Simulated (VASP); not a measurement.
# BaTlGe at 2 levels of theory: results, times and hardware

The system is a crystal of composition BaTlGe. A run at the r²SCAN level (6 atoms, 8×8×4 k mesh) took 21 min in VASP, with 1 MPI rank on an Intel Xeon.

Cell: 6 atoms, space group P6_3/mmc, edges of 4.766, 4.766 and 9.532 Å, angles of 90°, 90° and 120°, 31.25 Å³ per atom. Single point with forces and stress, computed with VASP 6.6.1. Settings: plane waves to 550 eV with PAW (Ba_sv, Ge_d, Tl_d); an 8×8×4 k mesh; no spin polarisation. r²SCAN took 21 min with 1 MPI rank on an Intel Xeon. Result: no gap, pressure 1.5 GPa.

The time of r²SCAN includes a first step with PBE, which took 4.9 min.

Another cell: 6 atoms, space group P6_3/mmc, edges of 4.687, 4.687 and 10.153 Å, angles of 90°, 90° and 120°, 32.19 Å³ per atom. Single point with forces, stress and fields on a grid, computed with VASP 6.6.1. Settings: plane waves to 500 eV with PAW (Ba_sv, Ge_d, Tl_d); an 8×8×4 k mesh; no spin polarisation. PBE took 5.8 min with 1 MPI rank on an AMD EPYC (Zen 5). Result: no gap, pressure 1.7 GPa.

Each step of the r²SCAN run was launched with `mpirun -np 1 vasp_std > vasp.out`.

Each time is the wall time of a single run on a shared host, where other jobs can slow it. The results hold for the settings shown, and need not be converged.
